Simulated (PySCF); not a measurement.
# How long does B3LYP take for C15H15NO2?

C15H15NO2 (SMILES Cc1cccc(C)c1Nc1ccccc1C(=O)O) has 33 atoms, and is taken here as neutral and with spin multiplicity 1. An NMR calculation at the B3LYP/pcSseg-1 level (381 basis functions) finished in 4.5 min in PySCF, on 1 thread of an AMD EPYC 9R14 (Zen 4).

Neighbour distances include: C–O 1.22 to 1.35 Å, C–N 1.35 to 1.41 Å, C–C 1.37 to 1.50 Å, O–H 0.97 Å. NMR calculations, run with PySCF 2.14.0 (with in-house routines). Settings: pcSseg-1 (381 functions); density fitting. Each one ran with 1 thread of an AMD EPYC 9R14 (Zen 4).
- PBE: 12 min; mean C shielding 63.2 ppm, mean H shielding 26.28 ppm, HOMO–LUMO gap 2.84 eV
- B3LYP: 4.5 min; mean C shielding 59.5 ppm, mean H shielding 26.47 ppm, HOMO–LUMO gap 4.22 eV
- PBE0: 6.4 min; mean C shielding 65.2 ppm, mean H shielding 26.28 ppm, HOMO–LUMO gap 4.58 eV

No ratio to PBE is drawn for B3LYP or PBE0, because of possibly different loads on the hosts. A busy host probably lengthened the runs of PBE, B3LYP and PBE0.

Each time is the wall time of a single run on a shared host, where other jobs can slow it. The results hold for the settings shown, and need not be converged.
